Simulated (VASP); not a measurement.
Timings for Ta16CuN14: PBE and r²SCAN

The system is a supercell of composition Ta16CuN14. A run at the r²SCAN level (31 atoms, 3×3×3 k mesh) needed 96 min in VASP, with 1 MPI rank on an Intel Xeon.

Cell: 31 atoms, edges of 7.648 Å, angles of 109.5°, 11.11 Å³ per atom. Single points with forces and stress, computed with VASP 6.6.1. Settings: no spin polarisation.

Method  Basis                       k mesh  Gap (eV)  Pressure (GPa)  Largest force (eV/Å)  Wall time  Hardware
PBE     PAW (Cu, N, Ta_pv), 520 eV  4×4×4   none      9.2             0.112                 97 min     1 MPI rank, Intel Xeon (Emerald Rapids)
r²SCAN  PAW (Cu, N, Ta_pv), 580 eV  3×3×3   none      5.5             0.495                 96 min     1 MPI rank, Intel Xeon

No ratio is drawn from the two times, since the runs differ in hardware and settings. The time of r²SCAN includes a first step with PBE, which took 46 min.

Each step of the r²SCAN run was launched with:
    mpirun -np 1 vasp_std > vasp.out

Times are wall-clock times, each measured once on a host shared with other jobs, which makes it rough. Results belong to these settings; their convergence is not shown here.
